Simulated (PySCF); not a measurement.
# How long does CAM-B3LYP take for OsO2F3?

OsO2F3 has 6 atoms, and is taken here with a charge of +1 and with spin multiplicity 1. A run at the CAM-B3LYP level (102 basis functions) took 6.1 s in PySCF, on 2 threads of an Arm Neoverse V2, building on an earlier run. Every run below took under ten seconds.

Neighbour distances: Os–F 1.83 to 1.84 Å, Os–O 1.67 Å. Single points with forces, computed with PySCF 2.14.0. Settings: Os def2-SVP with ECP60, O def2-SVP, F def2-SVP (102 functions); density fitting; started from an earlier run. Each run used 2 threads of an Arm Neoverse V2.

| Method | Energy (hartree) | HOMO–LUMO gap (eV) | Wall time |
| --- | --- | --- | --- |
| PBE | −539.61379 | 2.92 | 5.1 s |
| revPBE | −539.92353 | 2.92 | 4.7 s |
| TPSS | −540.01660 | 3.02 | 7.4 s |
| CAM-B3LYP | −539.71139 | 7.76 | 6.1 s |

No ratio to PBE is drawn for TPSS or CAM-B3LYP, because of a start from an earlier run.

The CAM-B3LYP run was launched with `OMP_NUM_THREADS=2 python run.py`.

Times are wall-clock times, each measured once on a shared host, where other jobs can slow it. Results belong to these settings; their convergence is not shown here.
